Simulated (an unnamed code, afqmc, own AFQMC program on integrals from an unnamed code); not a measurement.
# AuH2O: results and run times by method

AuH2O has 4 atoms, and is taken here as neutral and with spin multiplicity 4, which need not be its ground state.

Neighbour distances: Au–O 2.27 Å, O–H 0.99 to 1.00 Å. Single points, computed with the unnamed code. Settings: unrestricted; core potential.

| Method | Basis | Energy (hartree) | Correlation energy (hartree) | Wall time | Hardware | Notes |
| --- | --- | --- | --- | --- | --- | --- |
| PBE | def2-TZVP (83 functions) | −211.92797 | – | 5.5 s | 1 thread, AMD EPYC 7R13 (Zen 3) |  |
| r²SCAN | def2-TZVP (83 functions) | −211.98526 | – | 13 s | 1 thread, AMD EPYC 7R13 (Zen 3) |  |
| B3LYP | def2-TZVP (83 functions) | −212.01632 | – | 6.0 s | 1 thread, AMD EPYC 7R13 (Zen 3) |  |
| PBE0 | def2-TZVP (83 functions) | −211.87548 | – | 7.0 s | 1 thread, AMD EPYC 7R13 (Zen 3) |  |
| ωB97M-V | def2-TZVP (83 functions) | −211.83708 | – | 34 s | 1 thread, AMD EPYC 7R13 (Zen 3) |  |
| B2PLYP | def2-TZVP (83 functions) | −211.67052 | – | 17 s | 1 thread, AMD EPYC 7R13 (Zen 3) | 5 frozen orbitals |
| CCSD(T) | def2-QZVPP (205 functions) | −211.32029 | −0.64248 | 2.5 min | 1 × NVIDIA H100 + 1 thread, AMD EPYC 7R13 (Zen 3) | 5 frozen orbitals |

No ratio to PBE/def2-TZVP is drawn for the higher levels, because of different hardware or settings or searches for a lower state.

The geometry is the same as above. Single point, run with afqmc (an in-house AFQMC program). Settings: def2-TZVP (83 functions); unrestricted; 19 correlated electrons; integrals made beforehand. AFQMC/CISD (phaseless, with the CISD trial state; statistical error 0.22 millihartree) result: energy −211.17450 hartree.

Neighbour distances at the start: Au–O 2.33 Å, O–H 0.96 Å. Geometry optimisation, run with the unnamed code. Settings: def2-SVP (56 functions); unrestricted; core potential. PBE0 took 1.7 min on one NVIDIA H100 GPU and 1 thread of an AMD EPYC 7R13 (Zen 3). Result: energy −211.77142 hartree, dipole 2.03 D.

The AFQMC/CISD/def2-TZVP run was launched with `afqmc ham --method phaseless --trial cisd --walkers 3200 --populations 20 --least-time 60 --time-step 0.005 --steps-per-block 50 --equilibration-blocks 40 --max-blocks 4000 --target-error 0.00026 --factor-cut 1e-05 --start spin_pure --seed 3265 --release-times 0.24,0.6,1.2,1.8,2.6 --release-step 0.04 --release-every 4 --taylor-order 6`.

Each time is the wall time of a single run on a shared host, where other jobs can slow it. Other jobs may have used the GPU too. The unnamed code was a development build of December 2026, and later builds may differ in speed. Unless noted, its times include a search for a lower state from other starts. The results hold for the settings shown, and need not be converged.
